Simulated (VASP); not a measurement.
# What PBEsol and r²SCAN cost for NaZnSn

The system is a crystal of composition NaZnSn. A run at the r²SCAN level (6 atoms, 7×7×4 k mesh) finished in 17 min in VASP, with 1 MPI rank on an AMD EPYC (Zen 5).

Cell: 6 atoms, space group P6_3mc, edges of 4.578, 4.578 and 7.502 Å, angles of 90°, 90° and 120°, 22.70 Å³ per atom. Single point with forces, stress and fields on a grid, run with VASP 6.6.1. Settings: plane waves to 550 eV with PAW (Na_pv, Sn_d, Zn); a 7×7×4 k mesh; no spin polarisation. r²SCAN took 17 min with 1 MPI rank on an AMD EPYC (Zen 5). Result: no gap, pressure 0.5 GPa, largest force 0.116 eV/Å.

The time of r²SCAN includes a first step with PBE, which took 3.5 min.

Another cell: 6 atoms, space group P6_3mc, edges of 4.620, 4.620 and 7.571 Å, angles of 90°, 90° and 120°, 23.32 Å³ per atom. Single point with forces and stress, computed with VASP 6.6.1. Settings: plane waves to 500 eV with PAW (Na_pv, Sn_d, Zn); an 8×8×5 k mesh; no spin polarisation. PBEsol took 5.4 min with 1 MPI rank on an AMD EPYC (Zen 5). Result: no gap, pressure −1.1 GPa, largest force 0.106 eV/Å.

Each step of the r²SCAN run was launched with `mpirun -np 1 vasp_std > vasp.out`.

Each time is the wall time of a single run on a host shared with other jobs, which makes it rough. Results belong to these settings; their convergence is not shown here.
